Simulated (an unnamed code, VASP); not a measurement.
What r²SCAN cost for Ta15N15

The system is a slab of composition Ta15N15. A relaxation of the atoms at the r²SCAN level (30 atoms, 12×4×1 k mesh) needed 14 min in the unnamed code, on 4 threads of an Intel Xeon 6975P-C (Granite Rapids).

Starting cell: 30 atoms, edges of 2.910, 9.006 and 26.419 Å, angles of 90°. Relaxation of the atoms, run with the unnamed code. Further output: fields on a grid. Settings: plane waves to 500 eV with PAW; a 12×4×1 k mesh; no spin polarisation. r²SCAN took 14 min on 4 threads of an Intel Xeon 6975P-C (Granite Rapids). Result: no gap.

Another structure of this composition: 30 atoms, edges of 5.205, 5.960 and 26.798 Å, angles of 90°, 90° and 115.9°. Single point with forces, stress and fields on a grid, computed with VASP 6.6.1. Settings: plane waves to 520 eV with PAW (N, Ta_pv); an 8×7×1 k mesh; no spin polarisation; symmetry off; PBEsol. Result: no gap, largest force 5.329 eV/Å.

The forces show that the atoms are well away from equilibrium.

The r²SCAN run was launched with:
    dft run input.yaml --threads 4 --pin off --max-ram 10240MiB --backend cpu --events-out ev --progress --plain --runs-dir out

Times are wall-clock times, each measured once on a host shared with other jobs, which makes it rough. The times of the unnamed code are those of a development build of December 2026. The results hold for the settings shown, and need not be converged.
